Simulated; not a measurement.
# BN2H6SCl: results and run times by method

BN2H6SCl has 11 atoms, and is taken here as neutral and with spin multiplicity 1. A geometry optimisation at the B3LYP/def2-SVP level (108 basis functions) finished in 97 s, on 2 threads of an Arm Neoverse V1. Every run below took under five minutes.

Neighbour distances at the start: B–Cl 1.79 Å, B–N 1.40 to 1.49 Å, S–H 1.35 to 1.38 Å, N–H 1.01 Å. No bond of normal length joins BN2H4Cl and H2S, which come within 2.26 Å. Geometry optimisation, run with an electronic-structure code. Settings: def2-SVP (108 functions). B3LYP took 97 s on 2 threads of an Arm Neoverse V1. Result: energy −996.15816 hartree, dipole 1.40 D.

Neighbour distances at the start: B–Cl 1.84 Å, B–N 1.40 to 1.41 Å, S–H 1.35 to 1.38 Å, N–H 1.01 Å. No bond of normal length joins BN2H4Cl and H2S, which come within 2.33 Å. Geometry optimisation, computed with an electronic-structure code. Settings: def2-SVP (108 functions). PBE0-D4 took 20 s on 4 threads of an Arm Neoverse V1. Result: energy −995.67617 hartree, dipole 3.30 D.

The B3LYP run was launched with `dft run input.yaml --threads 2 --pin off --max-ram 3072MiB --backend cpu --events-out ev --progress --plain --runs-dir out`.

Times are wall-clock times, each measured once on a shared host, where other jobs can slow it. The times of the program are those of a development build of December 2026. Unless noted, its times include a search for a lower state from other starts. The results hold for the settings shown, and need not be converged.
